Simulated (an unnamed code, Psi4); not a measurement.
# How long does B2PLYP take for C3HO?

C3HO (SMILES C#C[C]=O) has 5 atoms, and is taken here as neutral and with spin multiplicity 2. A run at the B2PLYP/pcseg-3 level (273 basis functions) needed 61 s in the unnamed code, on 2 threads of an Intel Xeon at 2.5 GHz (Skylake/Cascade Lake).

Neighbour distances: C–O 1.17 Å, C–C 1.25 to 1.30 Å, C–H 1.06 Å. Single points, computed with Psi4 1.11. Settings: unrestricted.

| Method | Basis | Energy (hartree) | Correlation energy (hartree) | Dipole (D) | Hardware | Notes |
| --- | --- | --- | --- | --- | --- | --- |
| PBE | def2-TZVP (130 functions) | −189.86546 | – | 1.59 | 1 thread, AMD EPYC 9R45 (Zen 5) |  |
| r²SCAN | 6-31G** (61 functions) | −189.89757 | – | 1.86 | 1 thread, AMD EPYC 9R45 (Zen 5) | also forces |
| PBE0 | def2-SVP (61 functions) | −189.64076 | – | 1.81 | 1 thread, AMD EPYC 9R45 (Zen 5) | also forces |
| MP2 | cc-pwCVDZ (77 functions) | −189.66687 | −0.63856 | – | 1 thread, Intel Xeon Platinum 8259CL (Cascade Lake) | no frozen orbitals; DKH2; density fitting; density fitting for correlation |
| MP3 | ANO0 (61 functions) | −189.68963 | −0.56049 | – | 1 thread, AMD EPYC 9R45 (Zen 5) | no frozen orbitals; ZORA; density fitting; density fitting for correlation |
| CCSD(T) | cc-pVDZ (61 functions) | −189.50445 | −0.56822 | – | 1 thread, Intel Xeon Platinum 8259CL (Cascade Lake) | 4 frozen orbitals |

No ratio to PBE/def2-TZVP is drawn for the higher levels, since the runs differ in hardware or settings. ⟨S²⟩ of the unrestricted determinant reaches 1.11, against 0.75 for a pure spin state. The T1 diagnostic reaches 0.068, so coupled cluster is less dependable here than usual.

Neighbour distances: C–O 1.17 Å, C–C 1.25 to 1.30 Å, C–H 1.06 Å. Single points, run with the unnamed code. Settings: unrestricted.

| Method | Basis | Energy (hartree) | Dipole (D) | Wall time | Hardware | Notes |
| --- | --- | --- | --- | --- | --- | --- |
| B3LYP | 6-31G* (62 functions) | −190.00148 | 1.86 | 8.7 s | 1 thread, Arm Neoverse V2 | also forces |
| B2PLYP | pcseg-3 (273 functions) | −189.95653 | – | 61 s | 2 threads, Intel Xeon at 2.5 GHz (Skylake/Cascade Lake) | 4 frozen orbitals |

No ratio is drawn from the two times, since the runs differ in hardware and settings.

The B2PLYP/pcseg-3 run was launched with `dft run input.yaml --threads 2 --pin off --max-ram 5400MiB --backend cpu --events-out ev --progress --plain --runs-dir out`.

Each time is the wall time of a single run on a shared host, where other jobs can slow it. The unnamed code was a development build of December 2026, and later builds may differ in speed. Unless noted, its times include a search for a lower state from other starts. The results hold for the settings shown, and need not be converged.
